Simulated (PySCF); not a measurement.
The cost of calculations on C4H9

C4H9 (SMILES C[C-](C)C) has 13 atoms, and is taken here with a charge of −1 and with spin multiplicity 1. A run at the HSE06/ma-def2-TZVP level (194 basis functions) needed 21 s in PySCF, on 1 thread of an Arm Neoverse V2. Every run below took under a minute.

Neighbour distances: C–C 1.50 Å, C–H 1.11 to 1.14 Å. Single points, run with PySCF 2.14.0 (with in-house routines). Settings: ma-def2-TZVP (194 functions); density fitting. Hardware for each run: 1 thread of an Arm Neoverse V2.

Method            Energy (hartree)  HOMO–LUMO gap (eV)  Wall time
OPBE              −157.77528        0.91                15 s
PBE-D3(BJ)        −157.62515        1.08                15 s
CAM-B3LYP-D3(BJ)  −157.74746        3.66                9.6 s
HSE06             −157.65243        1.53                21 s
ωB97X-D3(BJ)      −157.93306        5.07                8.6 s

At the same numerical settings on the same kind of machine, HSE06 took about 1.4 times as long as PBE-D3(BJ). The highest filled level lies above zero in at least one run, where the extra charge is then held only by the finite basis.

Times are wall-clock times, each measured once on a host shared with other jobs, which makes it rough. Results belong to these settings; their convergence is not shown here.
